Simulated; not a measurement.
Timings for C3H8AlK: HF and r²SCAN

C3H8AlK has 13 atoms, and is taken here as neutral and with spin multiplicity 1. A run at the r²SCAN-D4/def2-SVP level (124 basis functions) took 5.1 s, on 2 threads of an Arm Neoverse N1. Every run below took under ten seconds.

Neighbour distances include: K–Al 3.09 Å, K–C 2.90 to 3.38 Å, Al–C 1.98 to 2.04 Å, C–C 1.52 to 1.60 Å. Single points, computed with an electronic-structure code. Hardware for each run: 2 threads of an Arm Neoverse N1.

Method     Basis                     Energy (hartree)  Wall time  Notes
r²SCAN-D4  def2-SVP (124 functions)  −961.07585        5.1 s      no search from other starts
HF         STO-3G (45 functions)     −948.90187        0.38 s

No cost ratio is given, since the runs differ in settings.

The r²SCAN-D4/def2-SVP run was launched with:
    dft run input.yaml --threads 2 --pin off --max-ram 4350MiB --events-out events.jsonl --progress --plain --runs-dir runs

Each time is the wall time of a single run on a shared host, where other jobs can slow it. The program was a development build of December 2026, and later builds may differ in speed. Unless noted, its times include a search for a lower state from other starts. Results belong to these settings; their convergence is not shown here.
